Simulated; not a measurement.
# MnN3H9F3: results and run times by method

MnN3H9F3 has 16 atoms, and is taken here with a charge of −1 and with spin multiplicity 6, which need not be its ground state. A run at the RPA@PBE/def2-SVPD level (235 basis functions) needed 13 s, on 4 threads of an AMD EPYC 7B13 (Zen 3), building on an earlier run. Every run below took under a minute.

Neighbour distances: Mn–F 1.96 to 2.02 Å, Mn–N 2.26 Å, N–H 1.02 to 1.04 Å. No bond of normal length joins MnNH3F3, NH3 and NH3, which come within 1.99 Å. Single points, run with an electronic-structure code. Settings: unrestricted; no search from other starts; started from an earlier run. Each one ran with 4 threads of an AMD EPYC 7B13 (Zen 3).

| Method | Basis | Energy (hartree) | Correlation energy (hartree) | Wall time | Notes |
| --- | --- | --- | --- | --- | --- |
| PBE-D4 | def2-TZVPD (360 functions) | −1619.98161 | – | 11 s | also forces |
| revPBE-D4 | def2-TZVPD (360 functions) | −1620.46716 | – | 9.0 s |  |
| r²SCAN-D4 | def2-TZVPD (360 functions) | −1620.47274 | – | 16 s |  |
| HF | def2-TZVPD (360 functions) | −1617.19694 | – | 16 s |  |
| B3LYP-D4 | def2-TZVPD (360 functions) | −1620.76662 | – | 18 s |  |
| PBE0-D4 | def2-TZVPD (360 functions) | −1620.01228 | – | 18 s |  |
| MP2 | def2-SVPD (235 functions) | −1618.02674 | −1.50165 | 9.0 s | 11 frozen orbitals |
| RPA@PBE | def2-SVPD (235 functions) | −1618.71893 | −2.32326 | 13 s | 11 frozen orbitals |

No ratio to PBE-D4/def2-TZVPD is drawn for the higher levels, since the runs differ in settings. The highest filled level lies above zero in at least one run, where the extra charge is then held only by the finite basis.

The RPA@PBE/def2-SVPD run was launched with `dft run in.yaml --threads 4 --pin off --events-out ev --progress --plain --max-ram 4787MiB`.

Each time is the wall time of a single run on a host shared with other jobs, which makes it rough. The times of the program are those of a development build of December 2026. Results belong to these settings; their convergence is not shown here.
